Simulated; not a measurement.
# The cost of calculations on CB8

CB8 has 9 atoms, and is taken here with a charge of +1 and with spin multiplicity 2. A run at the B3LYP-D4/def2-TZVP level (279 basis functions) needed 6.5 s, on one NVIDIA H100 GPU and 2 threads of an AMD EPYC 7R13 (Zen 3), building on an earlier run. Every run below took under a minute.

Neighbour distances: B–C 1.40 to 1.73 Å, B–B 1.52 to 2.09 Å. Single points, computed with an electronic-structure code. Settings: def2-TZVP (279 functions); unrestricted; no search from other starts. Each run used one NVIDIA H100 GPU and 2 threads of an AMD EPYC 7R13 (Zen 3).

| Method | Energy (hartree) | Wall time | Notes |
| --- | --- | --- | --- |
| PBE-D4 | −236.07807 | 11 s | started from an earlier run |
| B3LYP-D4 | −236.44711 | 6.5 s | started from an earlier run |
| PBE0-D4 | −236.10247 | 15 s |  |

No ratio to PBE-D4 is drawn for B3LYP-D4 or PBE0-D4, because of different settings or a start from an earlier run.

The B3LYP-D4 run was launched with `dft run in.yaml --threads 2 --pin off --events-out ev --progress --plain --max-ram 32768MiB --backend cuda --devices 0, --max-vram 18GiB`.

Times are wall-clock times, each measured once on a shared host, where other jobs can slow it. Other jobs may have used the GPU too. The times of the program are those of a development build of December 2026. Results belong to these settings; their convergence is not shown here.
